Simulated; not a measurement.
# Timings for Y2TeO2: PBE and r²SCAN

The system is a crystal of composition Y2TeO2. A relaxation of cell and atoms at the r²SCAN level (5 atoms, 10×10×10 k mesh) finished in 2.7 min, on 1 thread of an Arm Neoverse V1.

Starting cell: 5 atoms, space group I4/mmm, edges of 6.817 Å, angles of 146.5°, 146.5° and 48°, 19.18 Å³ per atom. Relaxations of cell and atoms, run with an electronic-structure code. Settings: a 10×10×10 k mesh; no spin polarisation.

| Method | Basis | Relaxed volume (Å³/atom) | Gap (eV) | Wall time | Hardware |
| --- | --- | --- | --- | --- | --- |
| PBE | PAW, 420 eV | 19.39 | 1.06 | 2.6 min | 1 thread, Arm Neoverse N1 |
| r²SCAN | PAW, 500 eV | 19.19 | 1.45 | 2.7 min | 1 thread, Arm Neoverse V1 |

No ratio is drawn from the two times, since the runs differ in hardware and settings.

The r²SCAN run was launched with `dft run input.yaml --threads 1 --pin off --max-ram 2560MiB --backend cpu --events-out ev --progress --plain --runs-dir out`.

Each time is the wall time of a single run on a host shared with other jobs, which makes it rough. The program was a development build of December 2026, and later builds may differ in speed. Gaps are read on the k mesh, which can miss the band edges. Results belong to these settings; their convergence is not shown here.
